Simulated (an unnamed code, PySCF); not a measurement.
The cost of calculations on C3H5NO

C3H5NO has 10 atoms, and is taken here with a charge of −1 and with spin multiplicity 2. A run at the CCSD(T)/cc-pVDZ level (95 basis functions) finished in 53 s in the unnamed code, on 1 thread of an Arm Neoverse V2.

Neighbour distances include: C–O 1.21 Å, C–N 1.36 Å, C–C 1.32 to 1.49 Å, N–H 1.00 Å. Single point, run with the unnamed code. Settings: cc-pVDZ (95 functions); unrestricted. CCSD(T) (5 frozen orbitals) took 53 s on 1 thread of an Arm Neoverse V2. Result: energy −246.57094 hartree, correlation energy −0.80682 hartree.

Another geometry was used too. Neighbour distances include: C–O 1.22 Å, C–N 1.36 Å, C–C 1.33 to 1.49 Å, N–H 1.01 Å. Single point, run with PySCF 2.14.0 (with in-house routines). Settings: ma-def2-TZVP (205 functions); unrestricted; density fitting; ωB97X-D3(BJ). Result: energy −247.45306 hartree.

The highest filled level lies above zero in at least one run, where the extra charge is then held only by the finite basis.

The CCSD(T)/cc-pVDZ run was launched with:
    dft run in.yaml --threads 1 --pin off --max-ram 3480MiB --events-out events.jsonl --progress --plain --runs-dir runs

Times are wall-clock times, each measured once on a shared host, where other jobs can slow it. The unnamed code was a development build of December 2026, and later builds may differ in speed. Unless noted, its times include a search for a lower state from other starts. Results belong to these settings; their convergence is not shown here.
